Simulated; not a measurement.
# The cost of calculations on C2H4N2O2

C2H4N2O2 has 10 atoms, and is taken here with a charge of +1 and with spin multiplicity 2. A run at the PBE0-D4/def2-TZVPD level (264 basis functions) finished in 4.1 s, on 4 threads of an AMD EPYC 9B45 (Zen 5). Every run below took under ten seconds.

Neighbour distances include: C–O 1.43 to 1.46 Å, C–N 1.30 to 1.65 Å, C–C 1.41 Å, O–H 0.89 to 1.03 Å. The geometry need not be a minimum. Single point with forces, run with an electronic-structure code. Settings: def2-TZVPD (264 functions); unrestricted; scalar-relativistic. PBE0-D4 took 4.1 s on 4 threads of an AMD EPYC 9B45 (Zen 5). Result: energy −338.03774 hartree.

Another geometry was used too. Neighbour distances include: C–O 0.97 Å, C–N 1.04 to 1.45 Å, C–C 1.39 Å, O–H 0.86 Å. No bond of normal length joins C2H2N2O, O, H and H, which come within 1.30 Å. The geometry need not be a minimum. Single point, computed with an electronic-structure code. Settings: def2-SVPD (158 functions); unrestricted. PBE-D3(BJ) took 3.5 s on 4 threads of an AMD EPYC 9B45 (Zen 5). Result: energy −337.00383 hartree.

The PBE0-D4/def2-TZVPD run was launched with `dft run in.yaml --threads 4 --pin off --events-out ev --progress --plain --max-ram 10444MiB`.

Times are wall-clock times, each measured once on a shared host, where other jobs can slow it. The times of the program are those of a development build of December 2026. Unless noted, its times include a search for a lower state from other starts. The results hold for the settings shown, and need not be converged.
